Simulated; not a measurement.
# The cost of calculations on InSi2H6O2Cl

InSi2H6O2Cl (SMILES [SiH3][O][In]([Cl])[O][SiH3]) has 12 atoms, and is taken here as neutral and with spin multiplicity 1. A run at the CCSD(T)/def2-TZVPP level (322 basis functions) finished in 8.5 s, on one NVIDIA H100 GPU and 2 threads of an AMD EPYC 7R13 (Zen 3).

Neighbour distances: In–Cl 2.28 Å, In–O 1.96 Å, Si–O 1.64 Å, Si–H 1.49 Å. Single points, run with an electronic-structure code. Settings: core potential. Each one ran with one NVIDIA H100 GPU and 2 threads of an AMD EPYC 7R13 (Zen 3).

| Method | Basis | Energy (hartree) | Correlation energy (hartree) | HOMO–LUMO gap (eV) | Dipole (D) | Wall time | Notes |
| --- | --- | --- | --- | --- | --- | --- | --- |
| PBE-D4 | def2-TZVPP (322 functions) | −1382.98104 | – | 3.66 | 0.22 | 3.3 s | also forces |
| r²SCAN-D4 | def2-TZVPP (322 functions) | −1383.55144 | – | 4.22 | 0.27 | 4.3 s | also forces |
| PBE0-D4 | def2-TZVPP (322 functions) | −1383.07766 | – | 5.97 | – | 2.6 s |  |
| ωB97M-V | def2-TZVPP (322 functions) | −1383.46698 | – | 10.16 | 0.24 | 5.5 s | also forces |
| ωB97X-V | def2-TZVPP (322 functions) | −1383.40663 | – | 10.48 | – | 3.7 s |  |
| B2PLYP | def2-TZVPP (322 functions) | −1382.95670 | – | – | – | 3.5 s | 21 frozen orbitals |
| MP2 | def2-QZVPP (586 functions) | −1381.57336 | −1.45371 | – | – | 4.6 s | 21 frozen orbitals |
| CCSD(T) | def2-TZVPP (322 functions) | −1381.35559 | −1.27747 | – | – | 8.5 s | 21 frozen orbitals |

No ratio to PBE-D4/def2-TZVPP is drawn for the higher levels, because of different settings or a GPU on a shared host.

The CCSD(T)/def2-TZVPP run was launched with `dft run in.yaml --threads 2 --pin off --events-out ev --progress --plain --max-ram 22528MiB --backend cuda --devices 0, --max-vram 18GiB`.

Each time is the wall time of a single run on a shared host, where other jobs can slow it. Other jobs may have used the GPU too. The times of the program are those of a development build of December 2026. Unless noted, its times include a search for a lower state from other starts. The results hold for the settings shown, and need not be converged.
